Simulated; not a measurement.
# Timings for CPSSi: r²SCAN, CCSD(T) and more

CPSSi (SMILES P1=C2S[Si]12) has 4 atoms, and is taken here as neutral and with spin multiplicity 2. A run at the CCSD(T)/def2-SVP level (68 basis functions) took 8.4 s, on 1 thread of an Arm Neoverse V1. Every run below took under a minute.

Neighbour distances include: Si–S 2.32 Å, Si–P 2.34 Å, C–S 1.67 Å, C–P 1.66 Å. Single points, computed with an electronic-structure code. Settings: unrestricted. Each one ran with 1 thread of an Arm Neoverse V1.
- MP2 (def2-TZVPP, 157 functions; 16 frozen orbitals): 23 s; energy −1065.55735 hartree, correlation energy −0.53471 hartree
- CCSD(T) (def2-SVP, 68 functions; 16 frozen orbitals): 8.4 s; energy −1065.10851 hartree, correlation energy −0.49406 hartree

No cost ratio is given, since the runs differ in settings. ⟨S²⟩ of the unrestricted determinant reaches 1.25, against 0.75 for a pure spin state. The T1 diagnostic reaches 0.058, so coupled cluster is less dependable here than usual.

Another geometry was used too. Neighbour distances include: Si–S 2.40 Å, Si–P 2.28 Å, C–S 1.65 Å, C–P 1.66 Å. Single point, run with an electronic-structure code. Settings: def2-SVP (68 functions); unrestricted; no search from other starts. r²SCAN-D4 took 4.8 s on 1 thread of an Arm Neoverse V1. Result: energy −1066.61091 hartree.

The CCSD(T)/def2-SVP run was launched with `dft run input.yaml --threads 1 --pin off --max-ram 2610MiB --events-out events.jsonl --progress --plain --runs-dir runs`.

Times are wall-clock times, each measured once on a host shared with other jobs, which makes it rough. The times of the program are those of a development build of December 2026. Unless noted, its times include a search for a lower state from other starts. The results hold for the settings shown, and need not be converged.
